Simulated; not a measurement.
What r²SCAN and CCSD(T) cost for GeSi2NH6Cl

GeSi2NH6Cl (SMILES [SiH3][SiH2][NH][Ge][Cl]) has 11 atoms, and is taken here as neutral and with spin multiplicity 1. A run at the CCSD(T)/def2-SVP level (130 basis functions) took 18 s, on 2 threads of an Intel Xeon Platinum 8259CL (Cascade Lake). Every run below took under a minute.

Neighbour distances include: Ge–Cl 2.23 Å, Ge–N 1.82 Å, Si–Si 2.35 Å, Si–N 1.78 Å. Single points, run with an electronic-structure code. Hardware for each run: 2 threads of an Intel Xeon Platinum 8259CL (Cascade Lake).

Method   Basis                       Energy (hartree)  Correlation energy (hartree)  Wall time  Notes
MP2      def2-TZVPP (289 functions)  −3171.69845       −0.88309                      14 s       25 frozen orbitals
CCSD(T)  def2-SVP (130 functions)    −3170.91118       −0.79236                      18 s       25 frozen orbitals

No cost ratio is given, since the runs differ in settings.

Another geometry was used too. Neighbour distances include: Ge–Cl 2.16 Å, Ge–N 1.83 Å, Si–Si 2.31 Å, Si–N 1.76 Å. Single point, computed with an electronic-structure code. Settings: def2-SVP (130 functions); no search from other starts. r²SCAN-D4 took 3.9 s on 2 threads of an Arm Neoverse V2. Result: energy −3173.87437 hartree, HOMO–LUMO gap 3.95 eV.

The CCSD(T)/def2-SVP run was launched with:
    dft run input.yaml --threads 2 --pin off --max-ram 6090MiB --events-out events.jsonl --progress --plain --runs-dir runs

Each time is the wall time of a single run on a shared host, where other jobs can slow it. The times of the program are those of a development build of December 2026. Unless noted, its times include a search for a lower state from other starts. The results hold for the settings shown, and need not be converged.
